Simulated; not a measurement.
# The cost of calculations on SiNH4O2F

SiNH4O2F (SMILES NO[SiH](O)F) has 9 atoms, and is taken here as neutral and with spin multiplicity 1. A run at the CCSD(T)/def2-SVP level (94 basis functions) needed 8.7 s, on 1 thread of an Intel Xeon Platinum 8488C (Sapphire Rapids). Every run below took under ten seconds.

Neighbour distances include: Si–F 1.61 Å, Si–O 1.64 to 1.67 Å, N–O 1.46 Å, Si–H 1.47 Å. Single points, computed with an electronic-structure code. Hardware for each run: 1 thread of an Intel Xeon Platinum 8488C (Sapphire Rapids).
- MP2 (def2-TZVPP, 222 functions; 9 frozen orbitals): 6.3 s; energy −596.19703 hartree, correlation energy −1.06057 hartree
- CCSD(T) (def2-SVP, 94 functions; 9 frozen orbitals): 8.7 s; energy −595.49980 hartree, correlation energy −0.87014 hartree

No cost ratio is given, since the runs differ in settings.

Another geometry was used too. Neighbour distances include: Si–F 1.60 Å, Si–O 1.61 to 1.64 Å, N–O 1.44 Å, Si–H 1.44 Å. Single point, run with an electronic-structure code. Settings: def2-SVP (94 functions); no search from other starts. r²SCAN-D4 took 2.3 s on 1 thread of an Intel Xeon Platinum 8488C (Sapphire Rapids). Result: energy −596.52347 hartree, HOMO–LUMO gap 6.76 eV.

The CCSD(T)/def2-SVP run was launched with `dft run input.yaml --threads 1 --pin off --max-ram 2610MiB --events-out events.jsonl --progress --plain --runs-dir runs`.

Each time is the wall time of a single run on a shared host, where other jobs can slow it. The times of the program are those of a development build of December 2026. Unless noted, its times include a search for a lower state from other starts. The results hold for the settings shown, and need not be converged.
